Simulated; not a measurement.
# The cost of calculations on AlI3

AlI3 has 4 atoms, and is taken here with a charge of +1 and with spin multiplicity 2. A run at the CCSD(T)/def2-SVP level (96 basis functions) finished in 15 s, on 4 threads of an Arm Neoverse V1, building on an earlier run. Every run below took under a minute.

Neighbour distances: Al–I 2.46 Å. Single points, computed with an electronic-structure code. Settings: unrestricted; no search from other starts; core potential. Hardware for each run: 4 threads of an Arm Neoverse V1.
- PBE-D4 (def2-TZVP, 187 functions; started from an earlier run): 3.3 s; energy −1135.25490 hartree
- r²SCAN-D4 (def2-TZVP, 187 functions; started from an earlier run): 9.0 s; energy −1135.73918 hartree
- PBE0-D4 (def2-TZVP, 187 functions; started from an earlier run): 6.5 s; energy −1135.34027 hartree
- MP2 (def2-TZVPP, 192 functions; 17 frozen orbitals; also forces): 26 s; energy −1133.28698 hartree, correlation energy −1.51772 hartree
- CCSD(T) (def2-SVP, 96 functions; 17 frozen orbitals; started from an earlier run): 15 s; energy −1132.08124 hartree, correlation energy −0.43118 hartree

No ratio to PBE-D4/def2-TZVP is drawn for the higher levels, because of different settings or a start from an earlier run. The T1 diagnostic reaches 0.052, so coupled cluster is less dependable here than usual.

The CCSD(T)/def2-SVP run was launched with `dft run in.yaml --threads 4 --pin off --events-out ev --progress --plain --max-ram 3916MiB`.

Each time is the wall time of a single run on a shared host, where other jobs can slow it. The times of the program are those of a development build of December 2026. Results belong to these settings; their convergence is not shown here.
